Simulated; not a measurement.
B8H13 at 6 levels of theory: results, times and hardware

B8H13 has 21 atoms, and is taken here with a charge of −1 and with spin multiplicity 1. A run at the MP2/def2-SVPD level (264 basis functions) took 6.0 s, on 4 threads of an Arm Neoverse V2, building on an earlier run. Every run below took under a minute.

Neighbour distances: B–B 1.60 to 1.96 Å, B–H 1.20 to 1.43 Å. Single points, run with an electronic-structure code. Settings: no search from other starts; started from an earlier run. Each run used 4 threads of an Arm Neoverse V2.

Method        Basis                       Energy (hartree)  Correlation energy (hartree)  HOMO–LUMO gap (eV)  Wall time  Notes
PBE-D4        def2-TZVPD (413 functions)  −206.35792        –                             2.54                9.5 s      also forces
r²SCAN-D4     def2-TZVPD (413 functions)  −206.55964        –                             2.88                13 s
CAM-B3LYP-D4  def2-TZVPD (413 functions)  −206.52931        –                             6.61                15 s
PBE0-D4       def2-TZVPD (413 functions)  −206.41674        –                             4.31                11 s
ωB97X-V       def2-TZVPD (413 functions)  −206.64509        –                             8.43                29 s
MP2           def2-SVPD (264 functions)   −205.63991        −0.86077                      –                   6.0 s      8 frozen orbitals

No ratio to PBE-D4/def2-TZVPD is drawn for the higher levels, since the runs differ in settings.

The MP2/def2-SVPD run was launched with:
    dft run in.yaml --threads 4 --pin off --events-out ev --progress --plain --max-ram 4787MiB

Times are wall-clock times, each measured once on a host shared with other jobs, which makes it rough. The program was a development build of December 2026, and later builds may differ in speed. Results belong to these settings; their convergence is not shown here.
